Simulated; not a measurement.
# What PBE and CCSD(T) cost for NaSiH3S

NaSiH3S (SMILES [Na][SiH2]S) has 6 atoms, and is taken here as neutral and with spin multiplicity 1. A run at the CCSD(T)/def2-TZVPP level (158 basis functions) took 20 s, on 2 threads of an Arm Neoverse V2. Every run below took under a minute.

Neighbour distances: Si–S 2.19 Å, Na–Si 2.75 Å, S–H 1.34 Å, Si–H 1.50 Å. Single points, run with an electronic-structure code. Settings: def2-TZVPP (158 functions). Each run used 2 threads of an Arm Neoverse V2.

| Method | Energy (hartree) | Correlation energy (hartree) | HOMO–LUMO gap (eV) | Wall time | Notes |
| --- | --- | --- | --- | --- | --- |
| PBE-D4 | −851.38360 | – | – | 1.8 s |  |
| r²SCAN-D4 | −851.73400 | – | – | 3.6 s |  |
| B3LYP-D4 | −851.88334 | – | – | 2.6 s |  |
| PBE0-D4 | −851.45977 | – | 3.74 | 2.4 s |  |
| ωB97M-V | −851.75256 | – | – | 8.0 s |  |
| CCSD(T) | −850.64413 | −0.54312 | – | 20 s | 11 frozen orbitals |

At the same numerical settings on the same kind of machine, r²SCAN-D4 took about 2.0 times as long as PBE-D4, ωB97M-V about 4.5 times and CCSD(T) about 11 times.

The CCSD(T) run was launched with `dft run in.yaml --threads 2 --pin off --events-out ev --progress --plain --max-ram 4352MiB`.

Each time is the wall time of a single run on a shared host, where other jobs can slow it. The times of the program are those of a development build of December 2026. Unless noted, its times include a search for a lower state from other starts. The results hold for the settings shown, and need not be converged.
